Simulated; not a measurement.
C3H6SSe at 8 levels of theory: results, times and hardware

C3H6SSe (SMILES C=C(S)C[SeH]) has 11 atoms, and is taken here as neutral and with spin multiplicity 1. A run at the CCSD(T)/def2-TZVPP level (267 basis functions) needed 5.7 min, on 4 threads of an Arm Neoverse V1. Every run below took under ten minutes.

Neighbour distances include: C–Se 1.97 Å, C–S 1.76 Å, C–C 1.33 to 1.49 Å, Se–H 1.47 Å. Single points, run with an electronic-structure code. Hardware for each run: 4 threads of an Arm Neoverse V1.

Method     Basis                       Energy (hartree)  Correlation energy (hartree)  HOMO–LUMO gap (eV)  Dipole (D)  Wall time  Notes
PBE-D4     def2-TZVPP (267 functions)  −2917.02400       –                             3.97                1.47        3.5 s      also forces
r²SCAN-D4  def2-TZVPP (267 functions)  −2917.59626       –                             4.37                1.55        7.0 s      also forces
PBE0-D4    def2-TZVPP (267 functions)  −2917.14622       –                             6.03                –           4.8 s
ωB97M-V    def2-TZVPP (267 functions)  −2917.48622       –                             10.20               1.46        17 s       also forces
ωB97X-V    def2-TZVPP (267 functions)  −2917.38870       –                             10.46               –           11 s
B2PLYP     def2-TZVPP (267 functions)  −2917.08778       –                             –                   –           8.5 s      17 frozen orbitals
MP2        def2-QZVPP (510 functions)  −2915.86356       −1.30403                      –                   –           46 s       17 frozen orbitals
CCSD(T)    def2-TZVPP (267 functions)  −2915.53871       −1.04304                      –                   –           5.7 min    17 frozen orbitals

With matching settings and hardware, r²SCAN-D4/def2-TZVPP took about 2.0 times as long as PBE-D4/def2-TZVPP, and ωB97M-V/def2-TZVPP about 4.7 times. No ratio to PBE-D4/def2-TZVPP is drawn for the other higher levels, since the runs differ in settings.

The CCSD(T)/def2-TZVPP run was launched with:
    dft run in.yaml --threads 4 --pin off --events-out ev --progress --plain --max-ram 10444MiB

Times are wall-clock times, each measured once on a shared host, where other jobs can slow it. The program was a development build of December 2026, and later builds may differ in speed. Unless noted, its times include a search for a lower state from other starts. Results belong to these settings; their convergence is not shown here.
